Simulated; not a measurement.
# BSiH7O at 2 levels of theory: results, times and hardware

BSiH7O has 10 atoms, and is taken here as neutral and with spin multiplicity 1. A geometry optimisation at the B3LYP/def2-SVP level (81 basis functions) needed 13 s, on 2 threads of an Arm Neoverse V2. Every run below took under a minute.

Neighbour distances at the start: B–O 1.38 Å, Si–H 1.47 to 1.49 Å, O–H 0.97 Å, B–H 1.20 to 1.21 Å. No bond of normal length joins BH3O and SiH4, which come within 2.20 Å. Geometry optimisation, computed with an electronic-structure code. Settings: def2-SVP (81 functions). B3LYP took 13 s on 2 threads of an Arm Neoverse V2. Result: energy −393.64628 hartree, dipole 1.68 D.

Neighbour distances at the start: B–O 1.38 Å, Si–H 1.47 to 1.49 Å, O–H 0.97 Å, B–H 1.20 to 1.21 Å. No bond of normal length joins BH3O and SiH4, which come within 2.08 Å. Geometry optimisation, computed with an electronic-structure code. Settings: 6-31G* (63 functions). r²SCAN-D4 took 55 s on 1 thread of an Arm Neoverse V1. Result: energy −393.66213 hartree, dipole 1.67 D.

The B3LYP/def2-SVP run was launched with `dft run input.yaml --threads 2 --pin off --max-ram 3072MiB --backend cpu --events-out ev --progress --plain --runs-dir out`.

Each time is the wall time of a single run on a host shared with other jobs, which makes it rough. The program was a development build of December 2026, and later builds may differ in speed. Unless noted, its times include a search for a lower state from other starts. The results hold for the settings shown, and need not be converged.
